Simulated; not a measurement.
# What PBE and PBE0 cost for WH2F6

WH2F6 has 9 atoms, and is taken here as neutral and with spin multiplicity 1. A geometry optimisation at the PBE0/def2-SVP level (126 basis functions) finished in 82 s, on 4 threads of an Intel Xeon Platinum 8259CL (Cascade Lake).

Neighbour distances at the start: W–F 1.84 to 1.85 Å, W–H 1.71 Å, F–H 0.92 Å. No bond of normal length joins WHF5 and HF, which come within 1.86 Å. Geometry optimisation, computed with an electronic-structure code. Settings: def2-SVP (126 functions); core potential. PBE0 took 82 s on 4 threads of an Intel Xeon Platinum 8259CL (Cascade Lake). Result: energy −666.49565 hartree, dipole 2.65 D.

Neighbour distances at the start: W–F 1.87 Å, W–H 1.72 Å, F–H 0.93 Å. No bond of normal length joins WHF5 and HF, which come within 1.86 Å. Geometry optimisation, computed with an electronic-structure code. Settings: def2-SVP (126 functions); core potential. PBE-D4 took 15 s on 4 threads of an Arm Neoverse V1. Result: energy −666.59136 hartree, dipole 3.17 D.

The PBE0 run was launched with `dft run input.yaml --threads 4 --pin off --max-ram 5120MiB --backend cpu --events-out ev --progress --plain --runs-dir out`.

Times are wall-clock times, each measured once on a shared host, where other jobs can slow it. The program was a development build of December 2026, and later builds may differ in speed. Unless noted, its times include a search for a lower state from other starts. Results belong to these settings; their convergence is not shown here.
